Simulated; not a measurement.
# Timings for Sr3Pb13Se16: PBEsol and HSE06

The system is a periodic cell of composition Sr3Pb13Se16. A run at the HSE06 level (64 atoms, 1×1×1 k mesh) finished in 66 s, on one NVIDIA GB300 GPU and 8 threads of an Arm Neoverse V2. Every run below took under five minutes.

Cell: 64 atoms, space group P1, edges of 12.241 Å, angles of 90°, 28.66 Å³ per atom. Single point with forces, populations and analysis of states, run with an electronic-structure code. Settings: plane waves to 420 eV with PAW; a 1×1×1 k mesh; no spin polarisation. HSE06 took 66 s on one NVIDIA GB300 GPU and 8 threads of an Arm Neoverse V2. Result: gap 1.15 eV, largest force 0.302 eV/Å.

Starting cell: 64 atoms, space group P1, edges of 12.236 Å, angles of 90°, 28.63 Å³ per atom. Relaxation of the atoms and part of the cell, run with an electronic-structure code. Further output: populations. Settings: plane waves to 420 eV with PAW; a 1×1×1 shifted k mesh; no spin polarisation; symmetry off. PBEsol took 9.2 s on one NVIDIA GB300 GPU and 8 threads of an Arm Neoverse V2. Result: relaxed volume 28.66 Å³/atom, gap 1.60 eV.

The HSE06 run was launched with `dft run in.yaml --threads 8 --pin off --max-ram 118750MiB --runs-dir r --events-out ev --progress --plain --backend cuda --devices 0,`.

Each time is the wall time of a single run on a shared host, where other jobs can slow it. Other jobs may have used the GPU too. The program was a development build of December 2026, and later builds may differ in speed. Gaps are read on the k mesh, which can miss the band edges. The results hold for the settings shown, and need not be converged.
